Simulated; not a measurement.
How long does HSE06 take for InAl2N3?

The system is a crystal of composition InAl2N3. A run at the HSE06 level (6 atoms, 6×6×6 k mesh) needed 55 s, on 4 threads of an Arm Neoverse V1. Every run below took under five minutes.

Cell: 6 atoms, space group I-4m2, edges of 7.260 Å, angles of 154.3°, 154.3° and 36.6°, 11.96 Å³ per atom. Single points with forces and stress, run with an electronic-structure code. Settings: no spin polarisation.

Method  Basis        k mesh    Gap (eV)  Pressure (GPa)  Largest force (eV/Å)  Wall time  Hardware                                                 Notes
PBE     PAW, 420 eV  8×8×8     1.76      4.3             0.065                 2.6 s      4 threads, Arm Neoverse V1
r²SCAN  PAW, 500 eV  12×12×12  2.19      0.0             0.002                 57 s       4 threads, Intel Xeon at 2.5 GHz (Skylake/Cascade Lake)  also bands on a path
HSE06   PAW, 420 eV  6×6×6     2.93      −1.0            0.173                 55 s       4 threads, Arm Neoverse V1

No ratio to PBE is drawn for r²SCAN or HSE06, since the runs differ in hardware or settings.

Starting cell: 6 atoms, space group I-4m2, edges of 7.309 Å, angles of 154.3°, 154.3° and 36.7°, 12.26 Å³ per atom. Relaxation of cell and atoms, run with an electronic-structure code. Settings: plane waves to 500 eV with PAW; a 10×10×10 k mesh; no spin polarisation. r²SCAN took 2.3 min on 4 threads of an Intel Xeon at 2.5 GHz (Skylake/Cascade Lake). Result: relaxed volume 11.96 Å³/atom, gap 2.19 eV.

The HSE06 run was launched with:
    dft run input.yaml --threads 4 --pin off --max-ram 4608MiB --backend cpu --events-out ev --progress --plain --runs-dir out

Each time is the wall time of a single run on a shared host, where other jobs can slow it. The times of the program are those of a development build of December 2026. Gaps are read on the k mesh, which can miss the band edges. The results hold for the settings shown, and need not be converged.
